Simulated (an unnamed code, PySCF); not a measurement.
# Timings for GaCl2F: LDA, CCSD(T) and more

GaCl2F (SMILES [F][Ga]([Cl])[Cl]) has 4 atoms, and is taken here as neutral and with spin multiplicity 1. A run at the CCSD(T)/def2-QZVPP level (286 basis functions) finished in 4.2 s in the unnamed code, on one NVIDIA H100 GPU and 2 threads of an AMD EPYC 7R13 (Zen 3).

Neighbour distances: Ga–Cl 2.10 Å, Ga–F 1.73 Å. Single points, run with the unnamed code.

| Method | Basis | Energy (hartree) | Correlation energy (hartree) | HOMO–LUMO gap (eV) | Dipole (D) | Wall time | Hardware | Notes |
| --- | --- | --- | --- | --- | --- | --- | --- | --- |
| LDA | def2-TZVPP (163 functions) | −2938.69610 | – | 5.12 | – | 0.75 s | 2 threads, AMD EPYC 7R13 (Zen 3) |  |
| revPBE-D4 | def2-TZVPP (163 functions) | −2944.98585 | – | 5.37 | – | 1.3 s | 2 threads, AMD EPYC 7R13 (Zen 3) |  |
| B97M-V | def2-TZVPP (163 functions) | −2944.68098 | – | 5.95 | – | 4.0 s | 2 threads, AMD EPYC 7R13 (Zen 3) |  |
| r²SCAN-D4 | def2-TZVPP (163 functions) | −2945.21745 | – | 5.97 | 0.80 | 3.2 s | 2 threads, AMD EPYC 7R13 (Zen 3) | also forces |
| HF | def2-mTZVP (99 functions) | −2941.90871 | – | – | – | 0.76 s | 2 threads, AMD EPYC 7R13 (Zen 3) |  |
| BHLYP-D4 | def2-TZVPP (163 functions) | −2945.27227 | – | 9.92 | – | 2.3 s | 2 threads, AMD EPYC 7R13 (Zen 3) |  |
| HSE06-D4 | def2-TZVPP (163 functions) | −2944.65928 | – | 6.94 | – | 2.4 s | 2 threads, AMD EPYC 7R13 (Zen 3) |  |
| PBE0-D4 | def2-TZVPP (163 functions) | −2944.67878 | – | 7.72 | – | 2.3 s | 2 threads, AMD EPYC 7R13 (Zen 3) |  |
| PBE-QIDH | def2-TZVPP (163 functions) | −2944.16509 | – | – | – | 3.6 s | 2 threads, AMD EPYC 7R13 (Zen 3) | 20 frozen orbitals |
| RPA@PBE | def2-TZVPP (163 functions) | −2943.14832 | −1.29316 | – | – | 2.5 s | 2 threads, AMD EPYC 7R13 (Zen 3) | 20 frozen orbitals |
| CCSD(T) | def2-TZVPP (163 functions) | −2942.81736 | −0.89234 | – | – | 1.5 s | 1 × NVIDIA H100 + 2 threads, AMD EPYC 7R13 (Zen 3) | 20 frozen orbitals |
| CCSD(T) | def2-QZVPP (286 functions) | −2943.18447 | −1.18906 | – | – | 4.2 s | 1 × NVIDIA H100 + 2 threads, AMD EPYC 7R13 (Zen 3) | 20 frozen orbitals |

At the same numerical settings on the same kind of machine, PBE0-D4/def2-TZVPP took about 1.8 times as long as revPBE-D4/def2-TZVPP, PBE-QIDH/def2-TZVPP about 2.9 times and RPA@PBE/def2-TZVPP about 2.0 times. No ratio to revPBE-D4/def2-TZVPP is drawn for r²SCAN-D4/def2-TZVPP, CCSD(T)/def2-TZVPP or CCSD(T)/def2-QZVPP, since the runs differ in hardware or settings.

Neighbour distances: Ga–Cl 2.10 Å, Ga–F 1.73 Å. Single points, run with PySCF 2.14.0. Settings: def2-TZVPP (163 functions); density fitting. Each run used 4 threads of an Intel Xeon Platinum 8488C (Sapphire Rapids).

| Method | Energy (hartree) | Correlation energy (hartree) | Notes |
| --- | --- | --- | --- |
| PBE-QIDH | −2944.16498 | – | 20 frozen orbitals |
| MP2 | −2942.76138 | −0.83652 | 20 frozen orbitals |
| CCSD(T) | −2942.81831 | −0.89344 | 20 frozen orbitals |

MP2 gives 94 % of the correlation energy of CCSD(T).

The CCSD(T)/def2-QZVPP run was launched with `dft run in.yaml --threads 2 --pin off --events-out ev --progress --plain --max-ram 22528MiB --backend cuda --devices 0, --max-vram 18GiB`.

Each time is the wall time of a single run on a shared host, where other jobs can slow it. Other jobs may have used the GPU too. The times of the unnamed code are those of a development build of December 2026. Unless noted, its times include a search for a lower state from other starts. Results belong to these settings; their convergence is not shown here.
